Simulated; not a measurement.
ZnAlHClF: results and run times by method

ZnAlHClF has 5 atoms, and is taken here as neutral and with spin multiplicity 1. A run at the CCSD(T)/def2-TZVPP level (193 basis functions) took 67 s, on 2 threads of an Arm Neoverse V2. Every run below took under five minutes.

Neighbour distances: Zn–Al 2.85 Å, Al–Cl 2.10 Å, Al–F 1.65 Å, Al–H 1.57 Å. Single points, run with an electronic-structure code. Hardware for each run: 2 threads of an Arm Neoverse V2.

Method     Basis                       Energy (hartree)  Correlation energy (hartree)  HOMO–LUMO gap (eV)  Dipole (D)  Wall time  Notes
BLYP-D4    def2-TZVPP (193 functions)  −2582.78407       –                             3.83                –           2.6 s
revPBE-D4  def2-TZVPP (193 functions)  −2582.40323       –                             3.77                –           2.0 s
B97M-V     def2-TZVPP (193 functions)  −2582.11744       –                             3.90                –           9.0 s
r²SCAN-D4  def2-TZVPP (193 functions)  −2582.56909       –                             4.12                3.16        5.5 s      also forces
HF         def2-SVP (86 functions)     −2578.83841       –                             –                   3.99        0.65 s     also forces
BHLYP-D4   def2-TZVPP (193 functions)  −2582.61941       –                             6.76                –           3.7 s
HSE06-D4   def2-TZVPP (193 functions)  −2582.05538       –                             4.50                –           3.7 s
PBE0-D4    def2-TZVPP (193 functions)  −2582.07483       –                             5.26                –           3.2 s
B2PLYP     def2-TZVPP (193 functions)  −2582.10907       –                             –                   –           6.0 s      20 frozen orbitals
MP2        def2-QZVPP (327 functions)  −2580.62552       −1.10263                      –                   –           14 s       20 frozen orbitals
RPA@PBE    def2-TZVPP (193 functions)  −2580.83566       −1.45013                      –                   –           4.7 s      20 frozen orbitals
CCSD(T)    def2-TZVPP (193 functions)  −2580.48588       −1.02832                      –                   –           67 s       20 frozen orbitals

At the same numerical settings on the same kind of machine, B2PLYP/def2-TZVPP took about 2.3 times as long as BLYP-D4/def2-TZVPP, RPA@PBE/def2-TZVPP about 1.8 times and CCSD(T)/def2-TZVPP about 26 times. No ratio to BLYP-D4/def2-TZVPP is drawn for r²SCAN-D4/def2-TZVPP or MP2/def2-QZVPP, since the runs differ in settings.

The CCSD(T)/def2-TZVPP run was launched with:
    dft run in.yaml --threads 2 --pin off --events-out ev --progress --plain --max-ram 4352MiB

Times are wall-clock times, each measured once on a shared host, where other jobs can slow it. The times of the program are those of a development build of December 2026. Unless noted, its times include a search for a lower state from other starts. Results belong to these settings; their convergence is not shown here.
